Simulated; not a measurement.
# Timings for CO2: PBE and r²SCAN

The system is a crystal of composition CO2. A relaxation of the atoms at the r²SCAN level (12 atoms, 3×7×5 k mesh) needed 10 min, on 1 thread of an Arm Neoverse V2.

Starting cell: 12 atoms, space group Pna2_1, edges of 10.995, 3.767 and 5.583 Å, angles of 90°, 19.27 Å³ per atom. Relaxations of the atoms, run with an electronic-structure code. Further output: populations and field gradients. Settings: a 3×7×5 k mesh; no spin polarisation. Hardware for each run: 1 thread of an Arm Neoverse V2.
- PBE (plane waves to 420 eV with PAW): 3.4 min; gap 6.54 eV
- r²SCAN (plane waves to 500 eV with PAW): 10 min; gap 7.35 eV

No cost ratio is given, since the runs differ in settings.

The r²SCAN run was launched with `dft run input.yaml --threads 1 --pin off --max-ram 3072MiB --backend cpu --events-out ev --progress --plain --runs-dir out`.

Each time is the wall time of a single run on a host shared with other jobs, which makes it rough. The program was a development build of December 2026, and later builds may differ in speed. Gaps are read on the k mesh, which can miss the band edges. The results hold for the settings shown, and need not be converged.
